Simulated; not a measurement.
# What PBE and r²SCAN cost for ScSi71N95

The system is a supercell of composition ScSi71N95 with a charge of +1 per cell. A run at the r²SCAN level (167 atoms, 1×1×1 k mesh) took 8.2 s, on one NVIDIA H100 GPU and 4 threads of an AMD EPYC 7R13 (Zen 3). Every run below took under ten seconds.

Cell: 167 atoms, edges of 13.273, 13.273 and 11.705 Å, angles of 90°, 90° and 120°, 10.69 Å³ per atom. Single points with forces, run with an electronic-structure code. Settings: a 1×1×1 k mesh; spin-polarised; total moment held. Hardware for each run: one NVIDIA H100 GPU and 4 threads of an AMD EPYC 7R13 (Zen 3).
- PBE (plane waves to 420 eV with PAW (an earlier set); started from an earlier run): 5.2 s; gap 0.05 eV, largest force 0.030 eV/Å, net moment 1.00 μB
- r²SCAN (plane waves to 500 eV with PAW (an earlier set)): 8.2 s; gap 0.07 eV, largest force 0.365 eV/Å, net moment 1.00 μB

No ratio is drawn from the two times, since the runs differ in settings.

Each time is the wall time of a single run on a shared host, where other jobs can slow it. Other jobs may have used the GPU too. The times of the program are those of a development build of December 2026. With spin, its times can include a search for a lower state. Gaps lie between the cell's highest filled and lowest empty level on the k mesh. Results belong to these settings; their convergence is not shown here.
